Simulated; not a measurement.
# What PBE and CCSD(T) cost for C3H7F

C3H7F (SMILES C1CC1.F) has 11 atoms, and is taken here as neutral and with spin multiplicity 1. A run at the CCSD(T)/def2-TZVPPD level (270 basis functions) took 2.7 min, on 4 threads of an Arm Neoverse V1. Every run below took under five minutes.

Neighbour distances: C–C 1.49 to 1.52 Å, F–H 0.93 Å, C–H 1.08 Å. No bond of normal length joins HF and C3H6, which come within 2.13 Å. Single points, computed with an electronic-structure code. Each run used 4 threads of an Arm Neoverse V1.

| Method | Basis | Energy (hartree) | Correlation energy (hartree) | Wall time | Notes |
| --- | --- | --- | --- | --- | --- |
| BLYP-D4 | def2-TZVPPD (270 functions) | −218.36927 | – | 2.1 s |  |
| PBE-D4 | def2-TZVPPD (270 functions) | −218.17951 | – | 1.9 s |  |
| B97M-V | def2-TZVPPD (270 functions) | −218.40300 | – | 9.0 s |  |
| r²SCAN-D4 | def2-TZVPPD (270 functions) | −218.32061 | – | 3.9 s |  |
| HF | STO-3G (27 functions) | −214.23404 | – | 0.10 s |  |
| B3LYP-D4 | def2-TZVPPD (270 functions) | −218.45472 | – | 2.4 s |  |
| HSE06-D4 | def2-TZVPPD (270 functions) | −218.18796 | – | 2.3 s |  |
| ωB97M-V | def2-TZVPPD (270 functions) | −218.33960 | – | 7.5 s |  |
| B2PLYP | def2-TZVPPD (270 functions) | −218.26953 | – | 5.5 s | 4 frozen orbitals |
| MP2 | def2-QZVPPD (486 functions) | −218.03257 | −0.85039 | 31 s | 4 frozen orbitals |
| CCSD(T) | def2-TZVPPD (270 functions) | −218.02993 | −0.85704 | 2.7 min | 4 frozen orbitals |

On like hardware and at like settings, ωB97M-V/def2-TZVPPD took about 4.0 times as long as PBE-D4/def2-TZVPPD, B2PLYP/def2-TZVPPD about 3.0 times and CCSD(T)/def2-TZVPPD about 87 times. No ratio to PBE-D4/def2-TZVPPD is drawn for MP2/def2-QZVPPD, since the runs differ in settings.

The CCSD(T)/def2-TZVPPD run was launched with `dft run in.yaml --threads 4 --pin off --events-out ev --progress --plain --max-ram 9574MiB`.

Times are wall-clock times, each measured once on a shared host, where other jobs can slow it. The program was a development build of December 2026, and later builds may differ in speed. Unless noted, its times include a search for a lower state from other starts. The results hold for the settings shown, and need not be converged.
